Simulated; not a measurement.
# How long does r²SCAN take for MgSe2?

The system is a crystal of composition MgSe2. A run at the r²SCAN level (6 atoms, 8×8×8 k mesh) finished in 36 s, on 1 thread of an Intel Xeon at 2.7 GHz. Every run below took under five minutes.

Starting cell: 6 atoms, space group I4/mcm, edges of 5.529 Å, angles of 113.8°, 113.8° and 101.1°, 21.34 Å³ per atom. Relaxation of cell and atoms, computed with an electronic-structure code. Settings: plane waves to 420 eV with PAW; an 8×8×8 k mesh; no spin polarisation. PBE took 1.9 min on 1 thread of an Intel Xeon at 2.7 GHz. Result: relaxed volume 21.37 Å³/atom, no gap.

Another cell: 6 atoms, space group I4/mcm, edges of 5.530 Å, angles of 113.7°, 113.7° and 101.4°, 21.37 Å³ per atom. Single point with forces and stress, run with an electronic-structure code. Settings: plane waves to 500 eV with PAW; an 8×8×8 k mesh; no spin polarisation. r²SCAN took 36 s on 1 thread of an Intel Xeon at 2.7 GHz. Result: gap 0.16 eV, pressure −1.2 GPa, largest force 0.276 eV/Å.

The r²SCAN run was launched with `dft run input.yaml --threads 1 --pin off --max-ram 2560MiB --backend cpu --events-out ev --progress --plain --runs-dir out`.

Each time is the wall time of a single run on a shared host, where other jobs can slow it. The times of the program are those of a development build of December 2026. Gaps are read on the k mesh, which can miss the band edges. The results hold for the settings shown, and need not be converged.
